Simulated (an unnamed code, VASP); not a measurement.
# Sr2PtSb2 at 2 levels of theory: results, times and hardware

The system is a crystal of composition Sr2PtSb2. A relaxation of cell and atoms at the r²SCAN+rVV10 level (5 atoms, 6×6×6 k mesh) took 8.2 min in the unnamed code, on 2 threads of an Intel Xeon at 2.5 GHz (Skylake/Cascade Lake).

Starting cell: 5 atoms, space group Immm, edges of 6.331 Å, angles of 142.2°, 109° and 83.3°, 28.49 Å³ per atom. Relaxation of cell and atoms, run with the unnamed code. Further output: fields on a grid. Settings: plane waves to 500 eV with PAW; a 6×6×6 k mesh; no spin polarisation. r²SCAN+rVV10 took 8.2 min on 2 threads of an Intel Xeon at 2.5 GHz (Skylake/Cascade Lake). Result: relaxed volume 29.06 Å³/atom, no gap.

The cell is the same as at the start above. Single point with forces and stress, run with VASP 6.6.1. Settings: plane waves to 500 eV with PAW (Pt, Sb, Sr_sv); a 6×6×6 k mesh; no spin polarisation. PBEsol result: no gap, pressure 0.1 GPa, largest force 0.009 eV/Å.

The r²SCAN+rVV10 run was launched with `dft run input.yaml --threads 2 --pin off --max-ram 2211MiB --backend cpu --events-out ev --progress --plain --runs-dir out`.

Each time is the wall time of a single run on a host shared with other jobs, which makes it rough. The times of the unnamed code are those of a development build of December 2026. The results hold for the settings shown, and need not be converged.
